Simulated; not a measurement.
# Timings for Si2H2Cl2F: MP2 and CCSD(T)

Si2H2Cl2F (SMILES F[SiH]1[Cl+][SiH]1Cl) has 7 atoms, and is taken here with a charge of +1 and with spin multiplicity 1. A run at the CCSD(T)/def2-SVP level (96 basis functions) needed 14 s, on 1 thread of an Intel Xeon at 2.5 GHz (Skylake/Cascade Lake). Every run below took under a minute.

Neighbour distances: Si–Cl 2.01 to 2.34 Å, Si–Si 2.29 Å, Si–F 1.61 Å, Si–H 1.49 Å. Single points, run with an electronic-structure code. Each one ran with 1 thread of an Intel Xeon at 2.5 GHz (Skylake/Cascade Lake).

| Method | Basis | Energy (hartree) | Correlation energy (hartree) | Wall time | Notes |
| --- | --- | --- | --- | --- | --- |
| MP2 | def2-TZVPP (227 functions) | −1598.25936 | −0.83941 | 23 s | 21 frozen orbitals |
| CCSD(T) | def2-SVP (96 functions) | −1597.44065 | −0.68789 | 14 s | 21 frozen orbitals |

No cost ratio is given, since the runs differ in settings.

The CCSD(T)/def2-SVP run was launched with `dft run input.yaml --threads 1 --pin off --max-ram 2610MiB --events-out events.jsonl --progress --plain --runs-dir runs`.

Each time is the wall time of a single run on a shared host, where other jobs can slow it. The times of the program are those of a development build of December 2026. Unless noted, its times include a search for a lower state from other starts. Results belong to these settings; their convergence is not shown here.
